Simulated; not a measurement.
# CaRhO3: results and run times by method

The system is a crystal of composition CaRhO3. A relaxation of cell and atoms at the r²SCAN level (10 atoms, 12×12×6 k mesh) finished in 12 min, on 2 threads of an Arm Neoverse V2.

Starting cell: 10 atoms, space group Cmcm, edges of 5.142, 5.142 and 7.298 Å, angles of 90°, 90° and 144.8°, 11.13 Å³ per atom. Relaxations of cell and atoms, run with an electronic-structure code. Further output: populations. Settings: a 12×12×6 k mesh; spin-polarised.
- PBE (plane waves to 420 eV with PAW; also fields on a grid): 13 min on 2 threads of an Arm Neoverse V1; relaxed volume 11.40 Å³/atom, no gap, net moment 1.98 μB
- PBEsol (plane waves to 420 eV with PAW): 8.6 min on 2 threads of an Intel Xeon Platinum 8259CL (Cascade Lake); relaxed volume 10.92 Å³/atom, no gap, net moment 1.86 μB
- r²SCAN (plane waves to 500 eV with PAW): 12 min on 2 threads of an Arm Neoverse V2; relaxed volume 11.08 Å³/atom, no gap, net moment 2.00 μB

No ratio to PBE is drawn for r²SCAN, since the runs differ in hardware and settings.

The r²SCAN run was launched with `dft run input.yaml --threads 2 --pin off --max-ram 5120MiB --backend cpu --events-out ev --progress --plain --runs-dir out`.

Each time is the wall time of a single run on a shared host, where other jobs can slow it. The program was a development build of December 2026, and later builds may differ in speed. With spin, its times can include a search for a lower state. Some runs may not have reached the lowest state. The results hold for the settings shown, and need not be converged.
